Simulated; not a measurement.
# The cost of calculations on GeSiNH

GeSiNH has 4 atoms, and is taken here as neutral and with spin multiplicity 5, which need not be its ground state. A run at the CCSDT(Q)/cc-pVDZ level (64 basis functions) needed 2.7 min, on 1 thread of an Arm Neoverse V1.

Neighbour distances: Ge–Si 2.51 Å, Ge–N 2.08 Å, Si–N 1.63 Å, N–H 1.01 Å. Single points, run with an electronic-structure code. Settings: cc-pVDZ (64 functions). Each run used 1 thread of an Arm Neoverse V1.

| Method | Energy (hartree) | Correlation energy (hartree) | Dipole (D) | Wall time | Notes |
| --- | --- | --- | --- | --- | --- |
| LDA | −2416.85392 | – | – | 7.5 s | unrestricted |
| PBE | −2421.09956 | – | – | 14 s | unrestricted |
| r²SCAN | −2421.55622 | – | 0.99 | 35 s | unrestricted; also forces |
| HF | −2419.13275 | – | – | 9.5 s | unrestricted |
| B3LYP | −2421.67757 | – | – | 5.0 s | unrestricted |
| HSE06 | −2421.16733 | – | – | 6.0 s | unrestricted |
| PBE0 | −2421.17487 | – | 1.04 | 6.0 s | unrestricted; also forces |
| B2PLYP | −2421.02110 | – | – | 13 s | 20 frozen orbitals; unrestricted |
| RPA@PBE | −2419.58735 | −0.49511 | – | 21 s | 20 frozen orbitals; unrestricted |
| CCSD | −2419.45941 | −0.32762 | – | 74 s | 15 frozen orbitals; unrestricted |
| CCSD(T) | −2437.14324 | −0.33308 | – | 55 s | 20 frozen orbitals; restricted open-shell; scalar-relativistic |
| CCSDT(Q) | −2419.46112 | −0.32932 | – | 2.7 min | 20 frozen orbitals; unrestricted |

No ratio to PBE is drawn for the higher levels, because of different settings or searches for a lower state. The T1 diagnostic reaches 0.077, so coupled cluster is less dependable here than usual.

The CCSDT(Q) run was launched with `dft run in.yaml --threads 1 --pin off --events-out ev --progress --plain --max-ram 2393MiB`.

Each time is the wall time of a single run on a shared host, where other jobs can slow it. The program was a development build of December 2026, and later builds may differ in speed. Unless noted, its times include a search for a lower state from other starts. The results hold for the settings shown, and need not be converged.
